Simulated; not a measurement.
# The cost of calculations on C2HBrClF3

C2HBrClF3 has 8 atoms, and is taken here with a charge of +1 and with spin multiplicity 2. A run at the PBE0-D4/def2-SVP level (125 basis functions) took 8.8 s, on 4 threads of an Intel Xeon Platinum 8488C (Sapphire Rapids).

Neighbour distances include: C–Br 1.90 Å, C–Cl 1.70 Å, C–F 1.31 Å, C–C 1.62 Å. Single points, computed with an electronic-structure code. Settings: unrestricted. Each one ran with 4 threads of an Intel Xeon Platinum 8488C (Sapphire Rapids).

| Method | Basis | Energy (hartree) | Wall time | Notes |
| --- | --- | --- | --- | --- |
| LDA | def2-TZVPP | −3402.87366 | 8.5 s |  |
| PBE-D4 | def2-TZVPP | −3409.55736 | 12 s |  |
| r²SCAN-D4 | def2-TZVPP | −3410.28155 | 24 s |  |
| B3LYP-D4 | def2-TZVPP | −3410.52632 | 35 s |  |
| PBE0-D4 | def2-SVP (125 functions) | −3408.74388 | 8.8 s |  |
| ωB97M-V | def2-TZVPP | −3410.21453 | 1.7 min |  |
| B2PLYP | def2-TZVPP | −3409.73396 | 52 s | 19 frozen orbitals |

No ratio to PBE-D4/def2-TZVPP is drawn for the higher levels, because of different settings or searches for a lower state.

The PBE0-D4/def2-SVP run was launched with `dft run input.yaml --threads 4 --pin off --max-ram 10240MiB --backend cpu --events-out ev --progress --plain --runs-dir out`.

Each time is the wall time of a single run on a shared host, where other jobs can slow it. The times of the program are those of a development build of December 2026. Unless noted, its times include a search for a lower state from other starts. Results belong to these settings; their convergence is not shown here.
